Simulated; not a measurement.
CH2OTe: results and run times by method

CH2OTe (SMILES [CH]O[TeH]) has 5 atoms, and is taken here as neutral and with spin multiplicity 1. A run at the r²SCAN-D4/def2-SVP level (64 basis functions) took 0.91 s, on 2 threads of an Intel Xeon at 2.7 GHz. Every run below took under ten seconds.

Neighbour distances: Te–O 2.27 Å, C–O 1.20 Å, Te–H 1.65 Å, C–H 1.10 Å. Single points, run with an electronic-structure code. Each one ran with 2 threads of an Intel Xeon at 2.7 GHz.

Method     Basis                    Energy (hartree)  Wall time  Notes
r²SCAN-D4  def2-SVP (64 functions)  −382.38200        0.91 s     no search from other starts; core potential
HF         STO-3G (39 functions)    −6659.36670       0.53 s

No ratio is drawn from the two times, since the runs differ in settings.

The r²SCAN-D4/def2-SVP run was launched with:
    dft run input.yaml --threads 2 --pin off --max-ram 4350MiB --events-out events.jsonl --progress --plain --runs-dir runs

Times are wall-clock times, each measured once on a shared host, where other jobs can slow it. The times of the program are those of a development build of December 2026. Unless noted, its times include a search for a lower state from other starts. Results belong to these settings; their convergence is not shown here.
